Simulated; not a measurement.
# BSi2H6F at 2 levels of theory: results, times and hardware

BSi2H6F has 10 atoms, and is taken here as neutral and with spin multiplicity 1. A run at the r²SCAN-D4/def2-SVP level (94 basis functions) needed 3.0 s, on 1 thread of an Arm Neoverse V2. Every run below took under ten seconds.

Neighbour distances include: Si–Si 2.27 Å, Si–F 1.95 Å, B–F 1.49 Å, Si–H 1.47 to 1.49 Å. Single points, computed with an electronic-structure code. Each run used 1 thread of an Arm Neoverse V2.
- r²SCAN-D4 (def2-SVP, 94 functions; no search from other starts): 3.0 s; energy −706.80474 hartree
- HF (STO-3G, 34 functions): 0.20 s; energy −697.03546 hartree

No ratio is drawn from the two times, since the runs differ in settings.

The r²SCAN-D4/def2-SVP run was launched with `dft run input.yaml --threads 1 --pin off --max-ram 2610MiB --events-out events.jsonl --progress --plain --runs-dir runs`.

Times are wall-clock times, each measured once on a shared host, where other jobs can slow it. The program was a development build of December 2026, and later builds may differ in speed. Unless noted, its times include a search for a lower state from other starts. The results hold for the settings shown, and need not be converged.
